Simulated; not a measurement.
# SnH2Se2Cl2: results and run times by method

SnH2Se2Cl2 (SMILES [Cl][Sn]([Cl])([SeH])[SeH]) has 7 atoms, and is taken here as neutral and with spin multiplicity 3, which need not be its ground state. A run at the PBE0/def2-SVPD level (184 basis functions) finished in 55 s, on 2 threads of an Intel Xeon Platinum 8488C (Sapphire Rapids). Every run below took under a minute.

Neighbour distances: Sn–Se 2.52 Å, Sn–Cl 2.34 Å, Se–H 1.47 Å. Single point, computed with an electronic-structure code. Settings: def2-SVPD (184 functions); unrestricted; core potential. PBE0 took 55 s on 2 threads of an Intel Xeon Platinum 8488C (Sapphire Rapids). Result: energy −5937.32172 hartree.

Another geometry was used too. Neighbour distances: Sn–Se 2.59 Å, Sn–Cl 2.33 to 2.34 Å, Se–H 1.45 Å. Single point, computed with an electronic-structure code. Settings: def2-SVP (136 functions); unrestricted; no search from other starts; core potential. r²SCAN-D4 took 8.4 s on 2 threads of an Intel Xeon Platinum 8488C (Sapphire Rapids). Result: energy −5938.19999 hartree.

The PBE0/def2-SVPD run was launched with `dft run input.yaml --threads 2 --pin off --max-ram 6090MiB --events-out events.jsonl --progress --plain --runs-dir runs`.

Times are wall-clock times, each measured once on a host shared with other jobs, which makes it rough. The program was a development build of December 2026, and later builds may differ in speed. Unless noted, its times include a search for a lower state from other starts. Results belong to these settings; their convergence is not shown here.
